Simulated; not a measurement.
# C4H7BrSi at 3 levels of theory: results, times and hardware

C4H7BrSi (SMILES C#CC[SiH](C)Br) has 13 atoms, and is taken here as neutral and with spin multiplicity 1. A run at the CCSD(T)/def2-SVP level (141 basis functions) needed 40 s, on 2 threads of an Intel Xeon Platinum 8259CL (Cascade Lake). Every run below took under a minute.

Neighbour distances include: Si–Br 2.25 Å, Si–C 1.86 to 1.90 Å, C–C 1.22 to 1.45 Å, Si–H 1.49 Å. Single points, run with an electronic-structure code. Hardware for each run: 2 threads of an Intel Xeon Platinum 8259CL (Cascade Lake).
- MP2 (def2-TZVPP, 312 functions; 18 frozen orbitals): 21 s; energy −3018.02195 hartree, correlation energy −1.04731 hartree
- CCSD(T) (def2-SVP, 141 functions; 18 frozen orbitals): 40 s; energy −3017.32524 hartree, correlation energy −0.94360 hartree

No ratio is drawn from the two times, since the runs differ in settings.

Another geometry was used too. Neighbour distances include: Si–Br 2.24 Å, Si–C 1.89 to 1.91 Å, C–C 1.20 to 1.44 Å, Si–H 1.46 Å. Single point, computed with an electronic-structure code. Settings: def2-SVP (141 functions); no search from other starts. r²SCAN-D4 took 3.3 s on 2 threads of an Intel Xeon Platinum 8259CL (Cascade Lake). Result: energy −3019.63298 hartree, HOMO–LUMO gap 6.29 eV.

The CCSD(T)/def2-SVP run was launched with `dft run input.yaml --threads 2 --pin off --max-ram 5220MiB --events-out events.jsonl --progress --plain --runs-dir runs`.

Each time is the wall time of a single run on a shared host, where other jobs can slow it. The times of the program are those of a development build of December 2026. Unless noted, its times include a search for a lower state from other starts. Results belong to these settings; their convergence is not shown here.
